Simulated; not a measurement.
Timings for Be10O10: PBE, PBE0 and more

Be10O10 has 20 atoms, and is taken here with a charge of +1 and with spin multiplicity 2. A run at the PBE0-D4/def2-SVP level (230 basis functions) finished in 37 s, on 4 threads of an Arm Neoverse V2. Every run below took under a minute.

Neighbour distances: Be–O 1.42 to 1.65 Å, Be–Be 2.21 Å. Single points, computed with an electronic-structure code. Settings: def2-SVP (230 functions); unrestricted; no search from other starts. Each run used 4 threads of an Arm Neoverse V2.

Method   Energy (hartree)  Wall time  Notes
BLYP-D4  −899.93788        28 s       started from an earlier run
PBE-D4   −898.91124        30 s       started from an earlier run
PBE0-D4  −898.89697        37 s

No ratio to PBE-D4 is drawn for PBE0-D4, since the runs differ in settings.

The PBE0-D4 run was launched with:
    dft run in.yaml --threads 4 --pin off --events-out ev --progress --plain --max-ram 6963MiB

Each time is the wall time of a single run on a host shared with other jobs, which makes it rough. The program was a development build of December 2026, and later builds may differ in speed. Results belong to these settings; their convergence is not shown here.
